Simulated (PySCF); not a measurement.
# How long does CAM-B3LYP take for TbNH6O3?

TbNH6O3 has 11 atoms, and is taken here as neutral and with spin multiplicity 1. A run at the CAM-B3LYP level (119 basis functions) took 9.9 s in PySCF, on 2 threads of an Arm Neoverse V1, building on an earlier run. Every run below took under a minute.

Neighbour distances: Tb–O 2.08 Å, Tb–N 2.53 Å, O–H 0.96 Å, N–H 1.02 Å. Single points with forces, computed with PySCF 2.14.0. Settings: Tb lcecp-1-SVP with ECP54, O def2-SVP, H def2-SVP, N def2-SVP (119 functions); density fitting; 8 f electrons in the core, outside the multiplicity; started from an earlier run. Each run used 2 threads of an Arm Neoverse V1.

| Method | Energy (hartree) | HOMO–LUMO gap (eV) | Dipole (D) | Wall time |
| --- | --- | --- | --- | --- |
| CAM-B3LYP | −320.40411 | 8.86 | 4.20 | 9.9 s |
| TPSSh | −320.51991 | 5.62 | 4.16 | 12 s |

No ratio is drawn from the two times, because of a start from an earlier run.

The CAM-B3LYP run was launched with `OMP_NUM_THREADS=2 python run.py`.

Each time is the wall time of a single run on a shared host, where other jobs can slow it. Results belong to these settings; their convergence is not shown here.
